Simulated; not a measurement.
Timings for B2H2O: PBE, CCSD(T) and more

B2H2O has 5 atoms, and is taken here with a charge of +1 and with spin multiplicity 2. A run at the CCSD(T)/def2-TZVPP level (121 basis functions) finished in 7.5 s, on 2 threads of an Arm Neoverse V2.

Neighbour distances: B–O 1.38 Å, B–B 1.57 Å, B–H 1.18 Å. Single points, computed with an electronic-structure code. Settings: unrestricted. Hardware for each run: 2 threads of an Arm Neoverse V2.

Method     Basis                       Energy (hartree)  Correlation energy (hartree)  Wall time  Notes
PBE-D4     def2-TZVPP (121 functions)  −125.63531        –                             1.2 s
r²SCAN-D4  def2-TZVPP (121 functions)  −125.72781        –                             3.1 s
B3LYP-D4   def2-TZVPP (121 functions)  −125.80844        –                             1.7 s
PBE0-D4    def2-TZVPP (121 functions)  −125.64302        –                             1.4 s
ωB97M-V    def2-TZVPP (121 functions)  −125.74871        –                             4.4 s
B2PLYP     def2-TZVPP (121 functions)  −125.69991        –                             2.7 s      3 frozen orbitals
MP2        def2-QZVPP (231 functions)  −125.52933        −0.41794                      7.5 s      3 frozen orbitals
CCSD(T)    def2-TZVPP (121 functions)  −125.52822        −0.42309                      7.5 s      3 frozen orbitals

No ratio to PBE-D4/def2-TZVPP is drawn for the higher levels, because of different settings or searches for a lower state.

The CCSD(T)/def2-TZVPP run was launched with:
    dft run in.yaml --threads 2 --pin off --events-out ev --progress --plain --max-ram 4352MiB

Each time is the wall time of a single run on a shared host, where other jobs can slow it. The program was a development build of December 2026, and later builds may differ in speed. Unless noted, its times include a search for a lower state from other starts. The results hold for the settings shown, and need not be converged.
